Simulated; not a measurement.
# Timings for C12H31N3Sn: PBE, PBE0 and more

C12H31N3Sn has 47 atoms, and is taken here with a charge of +1 and with spin multiplicity 2. A run at the PBE0-D4/def2-TZVP level (701 basis functions) needed 27 s, on one NVIDIA H100 GPU and 2 threads of an AMD EPYC 7R13 (Zen 3). Every run below took under a minute.

Neighbour distances include: Sn–N 2.08 Å, C–N 1.48 Å, C–C 1.54 to 1.55 Å, Sn–H 1.72 Å. Single points, computed with an electronic-structure code. Settings: def2-TZVP (701 functions); unrestricted; no search from other starts; density fitting; core potential. Hardware for each run: one NVIDIA H100 GPU and 2 threads of an AMD EPYC 7R13 (Zen 3).
- PBE-D4 (started from an earlier run): 14 s; energy −853.64985 hartree
- BHLYP-D4 (started from an earlier run): 25 s; energy −854.02371 hartree
- PBE0-D4: 27 s; energy −853.73299 hartree

No ratio to PBE-D4 is drawn for BHLYP-D4 or PBE0-D4, because of different settings or a start from an earlier run.

The PBE0-D4 run was launched with `dft run in.yaml --threads 2 --pin off --events-out ev --progress --plain --max-ram 32768MiB --backend cuda --devices 0, --max-vram 18GiB`.

Times are wall-clock times, each measured once on a host shared with other jobs, which makes it rough. Other jobs may have used the GPU too. The program was a development build of December 2026, and later builds may differ in speed. Results belong to these settings; their convergence is not shown here.
